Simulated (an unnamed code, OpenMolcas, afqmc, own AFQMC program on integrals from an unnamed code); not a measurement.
# What PBE and CCSD(T) cost for C2H8OSi

C2H8OSi has 12 atoms, and is taken here with a charge of +1 and with spin multiplicity 2. A run at the CCSD(T)/def2-TZVPP level (247 basis functions) needed 86 s in the unnamed code, on one NVIDIA H100 GPU and 1 thread of an AMD EPYC 7R13 (Zen 3).

Neighbour distances include: Si–O 1.65 Å, Si–C 1.87 Å, C–C 1.53 Å, Si–H 1.48 to 1.49 Å. Single points, run with the unnamed code. Settings: cc-pVDZ (100 functions); unrestricted. Each run used 1 thread of an AMD EPYC 9R45 (Zen 5).

| Method | Energy (hartree) | Correlation energy (hartree) | Wall time | Notes |
| --- | --- | --- | --- | --- |
| PBE | −445.06876 | – | 6.9 s |  |
| revPBE | −445.31173 | – | 6.6 s |  |
| r²SCAN | −445.30350 | – | 13 s |  |
| HF | −443.87296 | – | 6.0 s |  |
| B3LYP | −445.43550 | – | 8.4 s |  |
| HSE06 | −445.09454 | – | 8.7 s |  |
| PBE0 | −445.10911 | – | 8.7 s |  |
| B2PLYP | −445.11481 | – | 11 s | 8 frozen orbitals |
| MP2 | −444.43665 | −0.56369 | 6.3 s | 8 frozen orbitals |
| RPA@PBE | −444.80592 | −0.98377 | 12 s | 8 frozen orbitals |
| CCSD(T) | −444.51187 | −0.63891 | 73 s | 8 frozen orbitals |

No ratio to PBE is drawn for the higher levels, because of different settings or searches for a lower state. MP2 gives 88 % of the correlation energy of CCSD(T).

Another geometry was used too. Neighbour distances include: Si–O 1.67 Å, Si–C 1.88 Å, C–C 1.53 Å, Si–H 1.49 to 1.50 Å. The geometry need not be a minimum. Single point, run with afqmc (an in-house AFQMC program). Settings: def2-TZVP (178 functions); unrestricted; 25 correlated electrons; integrals made beforehand. AFQMC/CISD (phaseless, with the CISD trial state; statistical error 0.83 millihartree) result: energy −444.70795 hartree.

Neighbour distances include: Si–O 1.65 Å, Si–C 1.87 Å, C–C 1.53 Å, Si–H 1.48 to 1.49 Å. Single points, run with OpenMolcas 26.06. Settings: cc-pVDZ (100 functions); unrestricted. Each run used 1 thread of an AMD EPYC 7R43 (Zen 3).

| Method | Energy (hartree) |
| --- | --- |
| PBE | −445.06876 |
| r²SCAN | −445.30351 |
| HF | −443.87296 |
| B3LYP | −445.43550 |

Neighbour distances include: Si–O 1.67 Å, Si–C 1.88 Å, C–C 1.53 Å, Si–H 1.49 to 1.50 Å. The geometry need not be a minimum. Single points, run with the unnamed code. Settings: unrestricted.

| Method | Basis | Energy (hartree) | Correlation energy (hartree) | Wall time | Hardware | Notes |
| --- | --- | --- | --- | --- | --- | --- |
| PBE | def2-TZVP (178 functions) | −445.15207 | – | 12 s | 1 thread, AMD EPYC 7R13 (Zen 3) |  |
| MP2 | def2-QZVPP (481 functions) | −444.71804 | −0.74541 | 28 s | 1 × NVIDIA H100 + 1 thread, AMD EPYC 7R13 (Zen 3) | 8 frozen orbitals |
| CCSD(T) | def2-TZVPP (247 functions) | −444.73034 | −0.77489 | 86 s | 1 × NVIDIA H100 + 1 thread, AMD EPYC 7R13 (Zen 3) | 8 frozen orbitals |

No ratio to PBE/def2-TZVP is drawn for MP2/def2-QZVPP or CCSD(T)/def2-TZVPP, since the runs differ in hardware and settings. A busy host probably lengthened the run of MP2/def2-QZVPP.

The CCSD(T)/def2-TZVPP run was launched with `dft run in.yaml --threads 1 --pin off --events-out ev --progress --plain --max-ram 24576MiB --backend cuda --devices 0, --max-vram 18GiB`.

Each time is the wall time of a single run on a host shared with other jobs, which makes it rough. Other jobs may have used the GPU too. The unnamed code was a development build of December 2026, and later builds may differ in speed. Unless noted, its times include a search for a lower state from other starts. Results belong to these settings; their convergence is not shown here.
